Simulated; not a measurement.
# The cost of calculations on C4H6BCl

C4H6BCl (SMILES CCC#CBCl) has 12 atoms, and is taken here as neutral and with spin multiplicity 1. A run at the r²SCAN-D4/def2-SVP level (118 basis functions) needed 2.0 s, on 2 threads of an Arm Neoverse V1. Every run below took under ten seconds.

Neighbour distances include: B–Cl 1.71 Å, C–C 1.21 to 1.53 Å, B–C 1.50 Å, C–H 1.09 Å. Single points, run with an electronic-structure code. Each run used 2 threads of an Arm Neoverse V1.

| Method | Basis | Energy (hartree) | Wall time | Notes |
| --- | --- | --- | --- | --- |
| r²SCAN-D4 | def2-SVP (118 functions) | −640.64878 | 2.0 s | no search from other starts |
| HF | STO-3G (40 functions) | −632.04866 | 0.20 s |  |

No ratio is drawn from the two times, since the runs differ in settings.

The r²SCAN-D4/def2-SVP run was launched with `dft run input.yaml --threads 2 --pin off --max-ram 4350MiB --events-out events.jsonl --progress --plain --runs-dir runs`.

Each time is the wall time of a single run on a host shared with other jobs, which makes it rough. The times of the program are those of a development build of December 2026. Unless noted, its times include a search for a lower state from other starts. The results hold for the settings shown, and need not be converged.
